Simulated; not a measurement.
# AlNO2: results and run times by method

AlNO2 has 4 atoms, and is taken here as neutral and with spin multiplicity 1. A run at the CCSD(T)/def2-TZVPP level (135 basis functions) took 47 s, on 1 thread of an AMD EPYC (Zen 3). Every run below took under a minute.

Neighbour distances: Al–O 1.82 Å, Al–N 1.94 Å, N–O 1.20 to 1.34 Å. Single points, run with an electronic-structure code. Each run used 1 thread of an AMD EPYC (Zen 3).

| Method | Basis | Energy (hartree) | Wall time | Notes |
| --- | --- | --- | --- | --- |
| r²SCAN-D4 | def2-SVP (60 functions) | −447.18378 | 3.3 s | no search from other starts |
| HF | STO-3G (24 functions) | −440.35441 | 1.3 s |  |

No cost ratio is given, since the runs differ in settings.

Another geometry was used too. Neighbour distances: Al–O 1.93 Å, Al–N 2.17 Å, N–O 1.20 to 1.35 Å. Single point, computed with an electronic-structure code. Settings: def2-TZVPP (135 functions). CCSD(T) (8 frozen orbitals) took 47 s on 1 thread of an AMD EPYC (Zen 3). Result: energy −446.86262 hartree, correlation energy −0.76930 hartree.

The CCSD(T)/def2-TZVPP run was launched with `dft run input.yaml --threads 1 --pin off --max-ram 2610MiB --events-out events.jsonl --progress --plain --runs-dir runs`.

Each time is the wall time of a single run on a shared host, where other jobs can slow it. The program was a development build of December 2026, and later builds may differ in speed. Unless noted, its times include a search for a lower state from other starts. Results belong to these settings; their convergence is not shown here.
